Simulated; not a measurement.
# The cost of calculations on CH3BFNa

CH3BFNa has 7 atoms, and is taken here as neutral and with spin multiplicity 3, which need not be its ground state. A run at the PBE0/def2-TZVPD level (176 basis functions) finished in 29 s, on 1 thread of an Intel Xeon at 2.5 GHz (Skylake/Cascade Lake). Every run below took under a minute.

Neighbour distances include: Na–F 2.24 Å, Na–C 2.42 Å, Na–B 2.49 Å, B–F 1.43 Å. Single point, run with an electronic-structure code. Settings: def2-TZVPD (176 functions); unrestricted. PBE0 took 29 s on 1 thread of an Intel Xeon at 2.5 GHz (Skylake/Cascade Lake). Result: energy −326.62532 hartree.

Another geometry was used too. Neighbour distances include: Na–F 1.99 Å, Na–C 2.42 Å, Na–B 2.33 Å, B–F 1.45 Å. Single point, computed with an electronic-structure code. Settings: def2-SVP (72 functions); unrestricted; no search from other starts. r²SCAN-D4 took 7.5 s on 1 thread of an Intel Xeon at 2.5 GHz (Skylake/Cascade Lake). Result: energy −326.52850 hartree.

The PBE0/def2-TZVPD run was launched with `dft run input.yaml --threads 1 --pin off --max-ram 2610MiB --events-out events.jsonl --progress --plain --runs-dir runs`.

Times are wall-clock times, each measured once on a host shared with other jobs, which makes it rough. The times of the program are those of a development build of December 2026. Unless noted, its times include a search for a lower state from other starts. The results hold for the settings shown, and need not be converged.
